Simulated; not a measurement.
# C2H3AlO2 at 2 levels of theory: results, times and hardware

C2H3AlO2 has 8 atoms, and is taken here as neutral and with spin multiplicity 3, which need not be its ground state. A run at the r²SCANh-D3(BJ)/aug-cc-pVTZ level (303 basis functions) finished in 20 s, on 2 threads of an Arm Neoverse V2. Every run below took under a minute.

Neighbour distances include: Al–O 1.93 Å, Al–C 2.25 Å, C–O 1.27 Å, C–C 1.42 Å. Single points, run with an electronic-structure code. Hardware for each run: 2 threads of an Arm Neoverse V2.
- r²SCANh-D3(BJ) (aug-cc-pVTZ, 303 functions; unrestricted; density fitting; scalar-relativistic; also forces): 20 s; energy −471.28136 hartree, dipole 1.87 D
- CCSDT (STO-3G, 32 functions; 9 frozen orbitals; restricted open-shell): 4.9 s; energy −463.46410 hartree, correlation energy −0.26675 hartree

No ratio is drawn from the two times, since the runs differ in settings.

The r²SCANh-D3(BJ)/aug-cc-pVTZ run was launched with `dft run in.yaml --threads 2 --pin off --events-out ev --progress --plain --max-ram 4352MiB`.

Times are wall-clock times, each measured once on a shared host, where other jobs can slow it. The times of the program are those of a development build of December 2026. Unless noted, its times include a search for a lower state from other starts. Results belong to these settings; their convergence is not shown here.
